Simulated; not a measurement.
# The cost of calculations on C4Ti

C4Ti has 5 atoms, and is taken here with a charge of +1 and with spin multiplicity 2. A run at the B2PLYP/def2-TZVP level (169 basis functions) took 14 s, on 4 threads of an Arm Neoverse V2, building on an earlier run.

Neighbour distances: Ti–C 1.81 to 2.48 Å, C–C 1.30 to 1.31 Å. Single points, run with an electronic-structure code. Settings: def2-TZVP (169 functions); unrestricted; no search from other starts; started from an earlier run. Each one ran with 4 threads of an Arm Neoverse V2.
- PBE-D4 (also forces): 15 s; energy −1000.98771 hartree
- r²SCAN-D4: 24 s; energy −1001.27042 hartree
- PBE0-D4: 9.0 s; energy −1000.98873 hartree
- ωB97M-V: 35 s; energy −1001.26448 hartree
- B2PLYP (9 frozen orbitals): 14 s; energy −1001.05908 hartree

No ratio to PBE-D4 is drawn for the higher levels, since the runs differ in settings. ⟨S²⟩ of the unrestricted determinant reaches 1.58, against 0.75 for a pure spin state.

The B2PLYP run was launched with `dft run in.yaml --threads 4 --pin off --events-out ev --progress --plain --max-ram 4787MiB`.

Each time is the wall time of a single run on a host shared with other jobs, which makes it rough. The times of the program are those of a development build of December 2026. The results hold for the settings shown, and need not be converged.
